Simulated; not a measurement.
# Timings for B2H4O2F2: r²SCAN, CCSD(T) and more

B2H4O2F2 (SMILES F[B-]1(F)[OH+][BH2-][OH+]1) has 10 atoms, and is taken here as neutral and with spin multiplicity 1. A run at the CCSD(T)/def2-SVP level (104 basis functions) finished in 14 s, on 2 threads of an Arm Neoverse V2. Every run below took under a minute.

Neighbour distances: B–F 1.35 Å, B–O 1.54 to 1.56 Å, O–H 0.97 Å, B–H 1.21 Å. Single points, run with an electronic-structure code. Hardware for each run: 2 threads of an Arm Neoverse V2.

| Method | Basis | Energy (hartree) | Correlation energy (hartree) | HOMO–LUMO gap (eV) | Dipole (D) | Wall time | Notes |
| --- | --- | --- | --- | --- | --- | --- | --- |
| PBE0 | def2-SVPD (164 functions) | −401.76245 | – | 8.80 | 1.25 | 5.1 s | also forces |
| MP2 | def2-TZVPP (242 functions) | −401.90106 | −1.19783 | – | – | 5.7 s | 6 frozen orbitals |
| CCSD(T) | def2-SVP (104 functions) | −401.18823 | −0.97633 | – | – | 14 s | 6 frozen orbitals |

No ratio to PBE0/def2-SVPD is drawn for MP2/def2-TZVPP or CCSD(T)/def2-SVP, since the runs differ in settings.

Another geometry was used too. Neighbour distances: B–F 1.35 Å, B–O 1.53 to 1.57 Å, O–H 0.96 Å, B–H 1.18 Å. Single point, computed with an electronic-structure code. Settings: def2-SVP (104 functions); no search from other starts. r²SCAN-D4 took 2.0 s on 2 threads of an Arm Neoverse V2. Result: energy −401.96148 hartree, HOMO–LUMO gap 8.52 eV.

The CCSD(T)/def2-SVP run was launched with `dft run input.yaml --threads 2 --pin off --max-ram 5220MiB --events-out events.jsonl --progress --plain --runs-dir runs`.

Each time is the wall time of a single run on a shared host, where other jobs can slow it. The program was a development build of December 2026, and later builds may differ in speed. Unless noted, its times include a search for a lower state from other starts. The results hold for the settings shown, and need not be converged.
